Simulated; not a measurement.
# What PBE and PBE0 cost for C4H6Br2N2Ni

C4H6Br2N2Ni has 15 atoms, and is taken here with a charge of +1 and with spin multiplicity 2. A run at the PBE0-D4/def2-TZVP level (363 basis functions) finished in 21 s, on one NVIDIA H100 GPU and 2 threads of an AMD EPYC 7R13 (Zen 3). Every run below took under a minute.

Neighbour distances: Ni–Br 2.34 Å, Ni–C 1.86 Å, C–N 1.18 to 1.41 Å, C–H 1.11 Å. Single points, computed with an electronic-structure code. Settings: def2-TZVP (363 functions); unrestricted; no search from other starts. Each run used one NVIDIA H100 GPU and 2 threads of an AMD EPYC 7R13 (Zen 3).
- PBE-D4 (started from an earlier run): 6.0 s; energy −6920.75333 hartree
- r²SCAN-D4 (started from an earlier run): 9.5 s; energy −6921.87610 hartree
- PBE0-D4: 21 s; energy −6920.89449 hartree

No ratio to PBE-D4 is drawn for r²SCAN-D4 or PBE0-D4, because of different settings or a start from an earlier run. ⟨S²⟩ of the unrestricted determinant reaches 1.30, against 0.75 for a pure spin state.

The PBE0-D4 run was launched with `dft run in.yaml --threads 2 --pin off --events-out ev --progress --plain --max-ram 32768MiB --backend cuda --devices 0, --max-vram 18GiB`.

Times are wall-clock times, each measured once on a shared host, where other jobs can slow it. Other jobs may have used the GPU too. The times of the program are those of a development build of December 2026. Results belong to these settings; their convergence is not shown here.
